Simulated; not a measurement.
# Timings for VSi47C48: PBE, HSE06 and more

The system is a supercell of composition VSi47C48 with a charge of +1 per cell. A run at the HSE06 level (96 atoms, 1×1×1 shifted k mesh) took 11 s, on one NVIDIA H100 GPU and 4 threads of an AMD EPYC 7R13 (Zen 3), building on an earlier run.

Cell: 96 atoms, edges of 10.718, 10.718 and 10.129 Å, angles of 90°, 90° and 120°, 10.50 Å³ per atom. Single points with forces, computed with an electronic-structure code. Settings: a 1×1×1 shifted k mesh; no spin polarisation. Each run used one NVIDIA H100 GPU and 4 threads of an AMD EPYC 7R13 (Zen 3).

| Method | Basis | Gap (eV) | Largest force (eV/Å) | Wall time | Notes |
| --- | --- | --- | --- | --- | --- |
| PBE | PAW (an earlier set), 420 eV | 1.42 | 0.022 | 2.6 s | started from an earlier run |
| r²SCAN | PAW (an earlier set), 500 eV | 1.69 | 0.031 | 2.5 s |  |
| HSE06 | PAW (an earlier set), 420 eV | 2.60 | 0.271 | 11 s | started from an earlier run; also populations and analysis of states |

No ratio to PBE is drawn for r²SCAN or HSE06, since the runs differ in settings. The gap is 1.18 eV wider with HSE06 than with PBE.

Each time is the wall time of a single run on a shared host, where other jobs can slow it. Other jobs may have used the GPU too. The times of the program are those of a development build of December 2026. Gaps lie between the cell's highest filled and lowest empty level on the k mesh. Results belong to these settings; their convergence is not shown here.
